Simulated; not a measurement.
# LaAl: results and run times by method

The system is a crystal of composition LaAl. A run at the r²SCAN level (2 atoms, 10×10×10 k mesh) needed 3.9 s, on 2 threads of an Arm Neoverse V2. Every run below took under ten seconds.

Cell: 2 atoms, space group Pm-3m, edges of 3.805 Å, angles of 90°, 27.53 Å³ per atom. Single points with forces, stress and populations, computed with an electronic-structure code. Settings: a 10×10×10 k mesh; no spin polarisation. Each run used 2 threads of an Arm Neoverse V2.
- LDA (plane waves to 420 eV with PAW): 1.6 s; no gap, pressure −3.4 GPa
- PBEsol (plane waves to 420 eV with PAW): 1.6 s; no gap, pressure −2.1 GPa
- r²SCAN (plane waves to 500 eV with PAW; also fields on a grid): 3.9 s; no gap, pressure 0.3 GPa

No ratio to LDA is drawn for r²SCAN, since the runs differ in settings.

The r²SCAN run was launched with `dft run input.yaml --threads 2 --pin off --max-ram 2662MiB --backend cpu --events-out ev --progress --plain --runs-dir out`.

Times are wall-clock times, each measured once on a host shared with other jobs, which makes it rough. The times of the program are those of a development build of December 2026. The results hold for the settings shown, and need not be converged.
